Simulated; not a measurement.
# Timings for C4H10OSi: B97 and PBE-QIDH

C4H10OSi has 16 atoms, and is taken here with a charge of +1 and with spin multiplicity 2. A run at the PBE-QIDH/6-31G level (78 basis functions) needed 6.5 s, on 4 threads of an Arm Neoverse V2. Every run below took under ten seconds.

Neighbour distances include: Si–O 1.64 Å, C–O 1.44 Å, C–C 1.52 Å, Si–H 1.55 Å. Single points, run with an electronic-structure code. Each run used 4 threads of an Arm Neoverse V2.
- B97 (def2-mTZVP, 152 functions; restricted open-shell): 9.5 s; energy −522.78887 hartree
- PBE-QIDH (6-31G, 78 functions; 10 frozen orbitals; unrestricted; also forces): 6.5 s; energy −522.01021 hartree

No cost ratio is given, since the runs differ in settings.

The PBE-QIDH/6-31G run was launched with `dft run in.yaml --threads 4 --pin off --events-out ev --progress --plain --max-ram 11315MiB`.

Each time is the wall time of a single run on a host shared with other jobs, which makes it rough. The program was a development build of December 2026, and later builds may differ in speed. Unless noted, its times include a search for a lower state from other starts. Results belong to these settings; their convergence is not shown here.
